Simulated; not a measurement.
How long does CCSD(T) take for CH5AlFNS?

CH5AlFNS (SMILES [NH2][Al]([SH])[CH2]F) has 10 atoms, and is taken here as neutral and with spin multiplicity 1. A run at the CCSD(T)/def2-TZVPP level (247 basis functions) needed 3.4 min, on 4 threads of an Arm Neoverse N1. Every run below took under five minutes.

Neighbour distances include: Al–S 2.19 Å, Al–N 1.76 Å, Al–C 1.98 Å, C–F 1.40 Å. Single points, computed with an electronic-structure code. Hardware for each run: 4 threads of an Arm Neoverse N1.

Method     Basis                       Energy (hartree)  Correlation energy (hartree)  HOMO–LUMO gap (eV)  Dipole (D)  Wall time  Notes
PBE-D4     def2-TZVPP (247 functions)  −835.99665        –                             5.22                1.32        3.8 s      also forces
r²SCAN-D4  def2-TZVPP (247 functions)  −836.36802        –                             5.98                1.37        7.5 s      also forces
B3LYP-D4   def2-TZVPP (247 functions)  −836.57313        –                             6.79                1.32        7.0 s      also forces
PBE0-D4    def2-TZVPP (247 functions)  −836.05968        –                             7.34                –           4.8 s
ωB97X-V    def2-TZVPP (247 functions)  −836.35223        –                             11.60               –           12 s
B2PLYP     def2-TZVPP (247 functions)  −836.14026        –                             –                   –           8.5 s      13 frozen orbitals
MP2        def2-QZVPP (461 functions)  −835.28826        −0.95902                      –                   –           29 s       13 frozen orbitals
CCSD(T)    def2-TZVPP (247 functions)  −835.26437        −0.96259                      –                   –           3.4 min    13 frozen orbitals

At the same numerical settings on the same kind of machine, r²SCAN-D4/def2-TZVPP took about 2.0 times as long as PBE-D4/def2-TZVPP, and B3LYP-D4/def2-TZVPP about 1.8 times. No ratio to PBE-D4/def2-TZVPP is drawn for the other higher levels, since the runs differ in settings.

The CCSD(T)/def2-TZVPP run was launched with:
    dft run in.yaml --threads 4 --pin off --events-out ev --progress --plain --max-ram 10444MiB

Times are wall-clock times, each measured once on a host shared with other jobs, which makes it rough. The times of the program are those of a development build of December 2026. Unless noted, its times include a search for a lower state from other starts. The results hold for the settings shown, and need not be converged.
